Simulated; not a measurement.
# Timings for SiH2TeO: PBE, CCSD(T) and more

SiH2TeO has 5 atoms, and is taken here as neutral and with spin multiplicity 1. A run at the CCSD(T)/def2-TZVPP level (151 basis functions) needed 42 s, on 2 threads of an Arm Neoverse V1.

Neighbour distances: Si–Te 2.28 Å, Si–O 1.63 Å, Si–H 1.48 Å, O–H 0.96 Å. Single points, run with an electronic-structure code. Settings: def2-TZVPP (151 functions); core potential. Hardware for each run: 2 threads of an Arm Neoverse V1.

| Method | Energy (hartree) | Correlation energy (hartree) | HOMO–LUMO gap (eV) | Wall time | Notes |
| --- | --- | --- | --- | --- | --- |
| PBE-D4 | −633.82000 | – | – | 2.4 s |  |
| r²SCAN-D4 | −634.09384 | – | – | 4.0 s |  |
| B3LYP-D4 | −634.16671 | – | – | 3.3 s |  |
| PBE0-D4 | −633.86157 | – | 4.47 | 3.7 s |  |
| ωB97M-V | −633.97743 | – | – | 11 s |  |
| CCSD(T) | −632.89473 | −0.82404 | – | 42 s | 10 frozen orbitals |

With matching settings and hardware, r²SCAN-D4 took about 1.7 times as long as PBE-D4, ωB97M-V about 4.4 times and CCSD(T) about 17 times.

The CCSD(T) run was launched with `dft run in.yaml --threads 2 --pin off --events-out ev --progress --plain --max-ram 4352MiB`.

Times are wall-clock times, each measured once on a host shared with other jobs, which makes it rough. The times of the program are those of a development build of December 2026. Unless noted, its times include a search for a lower state from other starts. Results belong to these settings; their convergence is not shown here.
